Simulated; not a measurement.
# Timings for Li2Cl2: PBE, RPA@PBE and more

Li2Cl2 has 4 atoms, and is taken here with a charge of +1 and with spin multiplicity 4, which need not be its ground state. A run at the RPA@PBE/def2-TZVP level (102 basis functions) finished in 2.4 s, on 4 threads of an Arm Neoverse N1, building on an earlier run. Every run below took under a minute.

Neighbour distances: Cl–Cl 2.42 Å. No bond of normal length joins Li, Li and Cl2, which come within 3.22 Å. Single points, computed with an electronic-structure code. Settings: unrestricted; no search from other starts. Hardware for each run: 4 threads of an Arm Neoverse N1.

| Method | Basis | Energy (hartree) | Correlation energy (hartree) | Wall time | Notes |
| --- | --- | --- | --- | --- | --- |
| BLYP-D4 | def2-TZVP (102 functions) | −935.15108 | – | 1.7 s | started from an earlier run |
| PBE-D4 | def2-TZVP (102 functions) | −934.72069 | – | 1.8 s | started from an earlier run |
| r²SCAN-D4 | def2-TZVP (102 functions) | −935.05653 | – | 8.0 s | started from an earlier run |
| HF | STO-3G (28 functions) | −923.54638 | – | 0.25 s |  |
| B3LYP-D4 | def2-TZVP (102 functions) | −935.17922 | – | 2.9 s | started from an earlier run |
| CAM-B3LYP-D4 | def2-TZVP (102 functions) | −935.11258 | – | 4.9 s | started from an earlier run |
| ωB97X-V | def2-TZVP (102 functions) | −934.94048 | – | 28 s | started from an earlier run |
| PBE-QIDH | def2-TZVP (102 functions) | −934.58910 | – | 4.2 s | 10 frozen orbitals; started from an earlier run |
| MP2 | def2-TZVP (102 functions) | −934.00759 | −0.40202 | 1.2 s | 10 frozen orbitals; started from an earlier run |
| RPA@PBE | def2-TZVP (102 functions) | −934.35728 | −0.81309 | 2.4 s | 10 frozen orbitals; started from an earlier run |

No ratio to PBE-D4/def2-TZVP is drawn for the higher levels, because of a start from an earlier run.

The RPA@PBE/def2-TZVP run was launched with `dft run in.yaml --threads 4 --pin off --events-out ev --progress --plain --max-ram 3916MiB`.

Times are wall-clock times, each measured once on a host shared with other jobs, which makes it rough. The program was a development build of December 2026, and later builds may differ in speed. Results belong to these settings; their convergence is not shown here.
